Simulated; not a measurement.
# Ta3Ru: results and run times by method

The system is a crystal of composition Ta3Ru. A relaxation of cell and atoms at the r²SCAN level (4 atoms, 16×16×6 k mesh) needed 9.9 min, on 1 thread of an Arm Neoverse V1.

Starting cell: 4 atoms, space group Cmmm, edges of 2.876, 2.876 and 8.814 Å, angles of 90°, 90° and 109.1°, 17.23 Å³ per atom. Relaxations of cell and atoms, computed with an electronic-structure code. Settings: a 16×16×6 k mesh; no spin polarisation.

| Method | Basis | Relaxed volume (Å³/atom) | Gap (eV) | Wall time | Hardware | Notes |
| --- | --- | --- | --- | --- | --- | --- |
| PBE | PAW, 420 eV | 17.15 | none | 79 s | 1 thread, Intel Xeon 6975P-C (Granite Rapids) |  |
| PBEsol | PAW, 420 eV | 16.57 | none | 2.9 min | 1 thread, Intel Xeon Platinum 8488C (Sapphire Rapids) |  |
| r²SCAN | PAW, 500 eV | 16.89 | none | 9.9 min | 1 thread, Arm Neoverse V1 | also fields on a grid |

No ratio to PBE is drawn for r²SCAN, since the runs differ in hardware and settings.

The r²SCAN run was launched with `dft run input.yaml --threads 1 --pin off --max-ram 2560MiB --backend cpu --events-out ev --progress --plain --runs-dir out`.

Times are wall-clock times, each measured once on a shared host, where other jobs can slow it. The program was a development build of December 2026, and later builds may differ in speed. Results belong to these settings; their convergence is not shown here.
